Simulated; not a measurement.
# The cost of calculations on Si3H6F

Si3H6F has 10 atoms, and is taken here with a charge of +1 and with spin multiplicity 1. A run at the r²SCAN-D4/def2-SVP level (98 basis functions) needed 2.7 s, on 2 threads of an AMD EPYC 7R43 (Zen 3). Every run below took under ten seconds.

Neighbour distances: Si–Si 2.29 Å, Si–F 1.67 Å, Si–H 1.45 to 1.50 Å. No bond of normal length joins SiH3F and Si2H3, which come within 2.57 Å. Single points, run with an electronic-structure code. Each run used 2 threads of an AMD EPYC 7R43 (Zen 3).

| Method | Basis | Energy (hartree) | HOMO–LUMO gap (eV) | Wall time | Notes |
| --- | --- | --- | --- | --- | --- |
| r²SCAN-D4 | def2-SVP (98 functions) | −971.08811 | 0.95 | 2.7 s | no search from other starts |
| HF | STO-3G (38 functions) | −958.07909 | – | 0.39 s |  |

No cost ratio is given, since the runs differ in settings.

The r²SCAN-D4/def2-SVP run was launched with `dft run input.yaml --threads 2 --pin off --max-ram 4350MiB --events-out events.jsonl --progress --plain --runs-dir runs`.

Each time is the wall time of a single run on a shared host, where other jobs can slow it. The program was a development build of December 2026, and later builds may differ in speed. Unless noted, its times include a search for a lower state from other starts. The results hold for the settings shown, and need not be converged.
